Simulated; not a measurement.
# C2H3FSi2 at 2 levels of theory: results, times and hardware

C2H3FSi2 has 8 atoms, and is taken here as neutral and with spin multiplicity 1. A run at the r²SCAN-D4/def2-SVP level (93 basis functions) took 2.5 s, on 1 thread of an Arm Neoverse V2. Every run below took under ten seconds.

Neighbour distances include: Si–F 1.62 Å, Si–C 1.75 to 1.89 Å, C–C 1.32 Å, Si–H 1.46 Å. Single points, run with an electronic-structure code. Each run used 1 thread of an Arm Neoverse V2.
- r²SCAN-D4 (def2-SVP, 93 functions; no search from other starts): 2.5 s; energy −756.31830 hartree
- HF (STO-3G, 36 functions): 0.20 s; energy −745.64718 hartree

No ratio is drawn from the two times, since the runs differ in settings.

The r²SCAN-D4/def2-SVP run was launched with `dft run input.yaml --threads 1 --pin off --max-ram 2610MiB --events-out events.jsonl --progress --plain --runs-dir runs`.

Times are wall-clock times, each measured once on a host shared with other jobs, which makes it rough. The program was a development build of December 2026, and later builds may differ in speed. Unless noted, its times include a search for a lower state from other starts. The results hold for the settings shown, and need not be converged.
